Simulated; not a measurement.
# MoGaAs3 at 2 levels of theory: results, times and hardware

The system is a crystal of composition MoGaAs3. A relaxation of cell and atoms at the r²SCAN+rVV10 level (10 atoms, 4×4×4 k mesh) finished in 3.0 min, on 4 threads of an Intel Xeon at 2.5 GHz (Skylake/Cascade Lake). Every run below took under five minutes.

Starting cell: 10 atoms, space group R3c, edges of 6.459 Å, angles of 61.2°, 19.58 Å³ per atom. Relaxation of cell and atoms, run with an electronic-structure code. Settings: plane waves to 500 eV with PAW; a 4×4×4 k mesh; no spin polarisation. r²SCAN+rVV10 took 3.0 min on 4 threads of an Intel Xeon at 2.5 GHz (Skylake/Cascade Lake). Result: relaxed volume 19.81 Å³/atom, no gap.

Starting cell: 10 atoms, space group R3c, edges of 7.026 Å, angles of 58.7°, 23.82 Å³ per atom. Relaxation of cell and atoms, computed with an electronic-structure code. Settings: plane waves to 420 eV with PAW; a 4×4×4 k mesh; no spin polarisation. PBEsol took 1.7 min on 4 threads of an Intel Xeon at 2.5 GHz (Skylake/Cascade Lake). Result: relaxed volume 19.58 Å³/atom, no gap.

The r²SCAN+rVV10 run was launched with `dft run input.yaml --threads 4 --pin off --max-ram 4608MiB --backend cpu --events-out ev --progress --plain --runs-dir out`.

Times are wall-clock times, each measured once on a shared host, where other jobs can slow it. The times of the program are those of a development build of December 2026. The results hold for the settings shown, and need not be converged.
